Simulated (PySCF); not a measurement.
# C3H5Br at 3 levels of theory: results, times and hardware

C3H5Br (SMILES [Br+]C1CC1) has 9 atoms, and is taken here with a charge of +1 and with spin multiplicity 2. A run at the LC-ωPBE/cc-pVTZ level (203 basis functions) needed 64 s in PySCF, on 1 thread of an Intel Xeon Platinum 8259CL (Cascade Lake). Every run below took under five minutes.

Neighbour distances: C–Br 1.82 Å, C–C 1.45 to 1.66 Å, C–H 1.09 to 1.10 Å. Single points, run with PySCF 2.14.0 (with in-house routines). Settings: unrestricted; density fitting. Each one ran with 1 thread of an Intel Xeon Platinum 8259CL (Cascade Lake).
- LDA (ma-def2-TZVP, 187 functions): 16 s; energy −2686.50281 hartree
- LC-ωPBE (cc-pVTZ, 203 functions): 64 s; energy −2690.75272 hartree
- ωB97X-D3(BJ) (ma-def2-TZVP, 187 functions): 20 s; energy −2691.12201 hartree

No ratio to LDA/ma-def2-TZVP is drawn for LC-ωPBE/cc-pVTZ or ωB97X-D3(BJ)/ma-def2-TZVP, because of different settings or possibly different loads on the hosts.

Each time is the wall time of a single run on a shared host, where other jobs can slow it. The results hold for the settings shown, and need not be converged.
